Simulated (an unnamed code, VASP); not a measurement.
The cost of calculations on Tl2SnS4

The system is a crystal of composition Tl2SnS4. A relaxation of cell and atoms at the r²SCAN+rVV10 level (7 atoms, 6×6×6 k mesh) finished in 4.2 min in the unnamed code, on 4 threads of an Intel Xeon at 2.5 GHz (Skylake/Cascade Lake).

Starting cell: 7 atoms, space group I-4, edges of 6.169 Å, angles of 114.5°, 114.5° and 99.9°, 25.29 Å³ per atom. Relaxation of cell and atoms, run with the unnamed code. Further output: fields on a grid. Settings: plane waves to 500 eV with PAW; a 6×6×6 k mesh; no spin polarisation. r²SCAN+rVV10 took 4.2 min on 4 threads of an Intel Xeon at 2.5 GHz (Skylake/Cascade Lake). Result: relaxed volume 25.84 Å³/atom, gap 0.86 eV.

The cell is the same as at the start above. Single point with forces and stress, computed with VASP 6.6.1. Settings: plane waves to 500 eV with PAW (S, Sn_d, Tl_d); a 6×6×6 k mesh; no spin polarisation; PBEsol. Result: gap 0.64 eV, pressure −0.1 GPa, largest force 0.006 eV/Å.

The r²SCAN+rVV10 run was launched with:
    dft run input.yaml --threads 4 --pin off --max-ram 4608MiB --backend cpu --events-out ev --progress --plain --runs-dir out

Each time is the wall time of a single run on a shared host, where other jobs can slow it. The unnamed code was a development build of December 2026, and later builds may differ in speed. Gaps are read on the k mesh, which can miss the band edges. Results belong to these settings; their convergence is not shown here.
